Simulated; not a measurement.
# C4H4ClFN2: results and run times by method

C4H4ClFN2 (SMILES Cn1cc(Cl)nc1F) has 12 atoms, and is taken here as neutral and with spin multiplicity 1. A run at the CCSD(T)/def2-SVP level (136 basis functions) needed 23 s, on 4 threads of an Arm Neoverse V1. Every run below took under a minute.

Neighbour distances include: C–Cl 1.71 Å, C–F 1.31 Å, C–N 1.29 to 1.44 Å, C–C 1.37 Å. Single points, computed with an electronic-structure code. Hardware for each run: 4 threads of an Arm Neoverse V1.

| Method | Basis | Energy (hartree) | Correlation energy (hartree) | Wall time | Notes |
| --- | --- | --- | --- | --- | --- |
| MP2 | def2-TZVPP (315 functions) | −823.23868 | −1.47058 | 8.1 s | 12 frozen orbitals |
| CCSD(T) | def2-SVP (136 functions) | −822.43698 | −1.24653 | 23 s | 12 frozen orbitals |

No cost ratio is given, since the runs differ in settings.

Another geometry was used too. Neighbour distances include: C–Cl 1.69 Å, C–F 1.32 Å, C–N 1.30 to 1.44 Å, C–C 1.37 Å. Single point, run with an electronic-structure code. Settings: def2-SVP (136 functions); no search from other starts. r²SCAN-D4 took 1.8 s on 4 threads of an Arm Neoverse V1. Result: energy −823.73267 hartree.

The CCSD(T)/def2-SVP run was launched with `dft run input.yaml --threads 4 --pin off --max-ram 7830MiB --events-out events.jsonl --progress --plain --runs-dir runs`.

Each time is the wall time of a single run on a shared host, where other jobs can slow it. The program was a development build of December 2026, and later builds may differ in speed. Unless noted, its times include a search for a lower state from other starts. Results belong to these settings; their convergence is not shown here.
